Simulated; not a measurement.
The cost of calculations on AuAgO2

The system is a crystal of composition AuAgO2. A run at the HSE06 level (8 atoms, 4×4×4 k mesh) finished in 2.5 min, on 4 threads of an Arm Neoverse V1. Every run below took under ten minutes.

Cell: 8 atoms, space group P2_1/c, edges of 5.658, 3.856 and 5.477 Å, angles of 90°, 104.5° and 90°, 14.46 Å³ per atom. Single points with forces, stress and bands on a path, run with an electronic-structure code. Settings: no spin polarisation. Hardware for each run: 4 threads of an Arm Neoverse V1.

Method  Basis        k mesh  Gap (eV)  Pressure (GPa)  Largest force (eV/Å)  Wall time  Notes
PBE     PAW, 420 eV  6×6×6   0.59      4.7             0.223                 13 s
r²SCAN  PAW, 500 eV  6×6×6   0.81      0.0             0.003                 20 s
HSE06   PAW, 420 eV  4×4×4   2.02      −0.7            0.481                 2.5 min
PBE0    PAW, 420 eV  4×4×4   2.74      −0.8            0.493                 2.6 min    also fields on a grid

No ratio to PBE is drawn for r²SCAN, HSE06 or PBE0, since the runs differ in settings.

Starting cell: 8 atoms, space group P2_1/c, edges of 5.612, 3.879 and 5.479 Å, angles of 90°, 104° and 90°, 14.46 Å³ per atom. Relaxations of cell and atoms, run with an electronic-structure code. Settings: no spin polarisation.

Method  Basis        k mesh  Relaxed volume (Å³/atom)  Gap (eV)  Wall time  Hardware
PBE     PAW, 420 eV  4×6×4   15.23                     0.75      40 s       4 threads, Arm Neoverse V1
r²SCAN  PAW, 500 eV  6×8×6   14.46                     0.81      6.0 min    1 thread, virtual AMD Turin (Zen 5)

No ratio is drawn from the two times, since the runs differ in hardware and settings.

The HSE06 run was launched with:
    dft run input.yaml --threads 4 --pin off --max-ram 5529MiB --backend cpu --events-out ev --progress --plain --runs-dir out

Each time is the wall time of a single run on a shared host, where other jobs can slow it. The times of the program are those of a development build of December 2026. Gaps are read on the k mesh, which can miss the band edges. Results belong to these settings; their convergence is not shown here.
